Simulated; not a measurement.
# K2PdF4 at 2 levels of theory: results, times and hardware

The system is a crystal of composition K2PdF4. A relaxation of cell and atoms at the r²SCAN+rVV10 level (7 atoms, 6×6×6 k mesh) finished in 2.1 min, on 4 threads of an Arm Neoverse V1. Every run below took under five minutes.

Starting cell: 7 atoms, space group R-3m, edges of 9.316 Å, angles of 27.3°, 21.43 Å³ per atom. Relaxation of cell and atoms, computed with an electronic-structure code. Further output: fields on a grid. Settings: plane waves to 500 eV with PAW; a 6×6×6 k mesh; no spin polarisation. r²SCAN+rVV10 took 2.1 min on 4 threads of an Arm Neoverse V1. Result: relaxed volume 17.61 Å³/atom, gap 0.30 eV.

Starting cell: 7 atoms, space group R-3m, edges of 11.477 Å, angles of 17.5°, 17.05 Å³ per atom. Relaxation of cell and atoms, computed with an electronic-structure code. Settings: plane waves to 420 eV with PAW; an 8×8×8 k mesh; no spin polarisation. PBEsol took 4.5 min on 4 threads of an Arm Neoverse V1. Result: relaxed volume 21.43 Å³/atom, no gap.

The r²SCAN+rVV10 run was launched with `dft run input.yaml --threads 4 --pin off --max-ram 4608MiB --backend cpu --events-out ev --progress --plain --runs-dir out`.

Each time is the wall time of a single run on a host shared with other jobs, which makes it rough. The times of the program are those of a development build of December 2026. Gaps are read on the k mesh, which can miss the band edges. Results belong to these settings; their convergence is not shown here.
